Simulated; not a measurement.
As4S2: results and run times by method

As4S2 has 6 atoms, and is taken here with a charge of +1 and with spin multiplicity 2. A run at the RPA@PBE/def2-TZVP level (266 basis functions) needed 19 s, on 4 threads of an Arm Neoverse V1, building on an earlier run.

Neighbour distances: As–As 2.42 to 2.58 Å, As–S 2.20 to 2.50 Å. Single points, run with an electronic-structure code. Settings: unrestricted; no search from other starts. Each one ran with 4 threads of an Arm Neoverse V1.

Method      Basis                      Energy (hartree)  Correlation energy (hartree)  Wall time  Notes
LDA         def2-TZVP (266 functions)  −9723.95002       –                             4.7 s      started from an earlier run
PBE-D4      def2-TZVP (266 functions)  −9738.14155       –                             9.5 s      started from an earlier run
r²SCAN-D4   def2-TZVP (266 functions)  −9739.69464       –                             26 s       started from an earlier run; also forces
HF          6-31G (134 functions)      −9730.10228       –                             8.0 s
BHLYP-D4    def2-TZVP (266 functions)  −9739.70987       –                             27 s       started from an earlier run
PBE0-D4     def2-TZVP (266 functions)  −9738.43163       –                             22 s       started from an earlier run
r²SCANh-D4  def2-TZVP (266 functions)  −9739.66258       –                             35 s       started from an earlier run
MP2         def2-TZVP (266 functions)  −9733.07890       −1.34781                      32 s       46 frozen orbitals; started from an earlier run
RPA@PBE     def2-TZVP (266 functions)  −9733.63831       −2.03452                      19 s       46 frozen orbitals; started from an earlier run

No ratio to PBE-D4/def2-TZVP is drawn for the higher levels, because of different settings or a start from an earlier run.

The RPA@PBE/def2-TZVP run was launched with:
    dft run in.yaml --threads 4 --pin off --events-out ev --progress --plain --max-ram 4787MiB

Times are wall-clock times, each measured once on a shared host, where other jobs can slow it. The program was a development build of December 2026, and later builds may differ in speed. The results hold for the settings shown, and need not be converged.
